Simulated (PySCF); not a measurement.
# Timings for C6H15OP: PBE and PBE0

C6H15OP (SMILES COCP(C)C(C)C) has 23 atoms, and is taken here as neutral and with spin multiplicity 1. An NMR calculation at the PBE0/pcSseg-1 level (218 basis functions) needed 47 s in PySCF, on 1 thread of an Arm Neoverse V1. Every run below took under five minutes.

Neighbour distances: C–P 1.85 to 1.87 Å, C–O 1.39 to 1.40 Å, C–C 1.52 Å, C–H 1.10 to 1.11 Å. NMR calculations, computed with PySCF 2.14.0 (with in-house routines). Settings: pcSseg-1 (218 functions); density fitting. Hardware for each run: 1 thread of an Arm Neoverse V1.
- PBE: 62 s; mean C shielding 143.8 ppm, mean H shielding 29.32 ppm, HOMO–LUMO gap 5.70 eV
- PBE0 (continuum solvent, water): 47 s; mean C shielding 150.6 ppm, mean H shielding 29.37 ppm, HOMO–LUMO gap 7.94 eV

No ratio is drawn from the two times, since the runs differ in settings.

Times are wall-clock times, each measured once on a shared host, where other jobs can slow it. Results belong to these settings; their convergence is not shown here.
